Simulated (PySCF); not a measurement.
# Timings for C3H2BrNSSe: WP04 and B3LYP

C3H2BrNSSe (SMILES [SeH]c1csnc1Br) has 9 atoms, and is taken here as neutral and with spin multiplicity 1. A run at the B3LYP/def2-SVP level (148 basis functions) needed 23 s in PySCF, on 1 thread of an Intel Xeon at 2.5 GHz. Every run below took under five minutes.

Neighbour distances include: C–Br 1.88 Å, C–Se 1.89 Å, N–S 1.63 Å, C–S 1.71 Å. NMR calculation, computed with PySCF 2.14.0 (with in-house routines). Settings: pcSseg-1 (184 functions); density fitting; continuum solvent, acetone. WP04 took 62 s on 1 thread of an Intel Xeon at 2.5 GHz. Result: mean C shielding 21.2 ppm, mean H shielding 25.48 ppm, HOMO–LUMO gap 4.29 eV.

The geometry is the same as above. Single point, computed with PySCF 2.14.0 (with in-house routines). Settings: def2-SVP (148 functions); density fitting; continuum solvent, acetone. B3LYP took 23 s on 1 thread of an Intel Xeon at 2.5 GHz. Result: energy −5543.36472 hartree, HOMO–LUMO gap 4.96 eV, dipole 2.59 D.

Each time is the wall time of a single run on a shared host, where other jobs can slow it. Results belong to these settings; their convergence is not shown here.
